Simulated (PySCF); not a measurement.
# C6H12Si2: results and run times by method

C6H12Si2 (SMILES C=C[Si]([SiH3])(C=C)C=C) has 20 atoms, and is taken here as neutral and with spin multiplicity 1. An NMR calculation at the B3LYP/pcSseg-1 level (210 basis functions) needed 18 s in PySCF, on 2 threads of an Intel Xeon 6975P-C (Granite Rapids). Every run below took under a minute.

Neighbour distances include: Si–Si 2.35 Å, Si–C 1.88 Å, C–C 1.34 Å, Si–H 1.50 Å. NMR calculations, run with PySCF 2.14.0 (with in-house routines). Settings: pcSseg-1 (210 functions); density fitting. Each one ran with 2 threads of an Intel Xeon 6975P-C (Granite Rapids).
- B3LYP: 18 s; mean C shielding 34.8 ppm, mean H shielding 25.88 ppm, HOMO–LUMO gap 6.30 eV
- PBE0 (also field gradients and fields on a grid): 27 s; mean C shielding 39.8 ppm, mean H shielding 25.65 ppm, HOMO–LUMO gap 6.70 eV

No ratio is drawn from the two times, since the runs differ in settings.

Each time is the wall time of a single run on a shared host, where other jobs can slow it. Results belong to these settings; their convergence is not shown here.
